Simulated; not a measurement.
# The cost of calculations on TiH4S2O2

TiH4S2O2 has 9 atoms, and is taken here as neutral and with spin multiplicity 3, which need not be its ground state. A run at the PBE0/def2-TZVPD level (256 basis functions) needed 43 s, on 2 threads of an Intel Xeon 6975P-C (Granite Rapids). Every run below took under a minute.

Neighbour distances: Ti–S 2.29 Å, Ti–O 1.75 to 1.76 Å, S–H 1.35 Å, O–H 0.96 Å. Single point, computed with an electronic-structure code. Settings: def2-TZVPD (256 functions); unrestricted. PBE0 took 43 s on 2 threads of an Intel Xeon 6975P-C (Granite Rapids). Result: energy −1798.24269 hartree.

Another geometry was used too. Neighbour distances: Ti–S 2.30 to 2.31 Å, Ti–O 1.77 Å, S–H 1.35 to 1.36 Å, O–H 0.96 to 0.97 Å. Single point, run with an electronic-structure code. Settings: def2-SVP (115 functions); unrestricted; no search from other starts. r²SCAN-D4 took 4.5 s on 2 threads of an Intel Xeon 6975P-C (Granite Rapids). Result: energy −1798.16880 hartree.

The PBE0/def2-TZVPD run was launched with `dft run input.yaml --threads 2 --pin off --max-ram 5220MiB --events-out events.jsonl --progress --plain --runs-dir runs`.

Times are wall-clock times, each measured once on a shared host, where other jobs can slow it. The times of the program are those of a development build of December 2026. Unless noted, its times include a search for a lower state from other starts. Results belong to these settings; their convergence is not shown here.
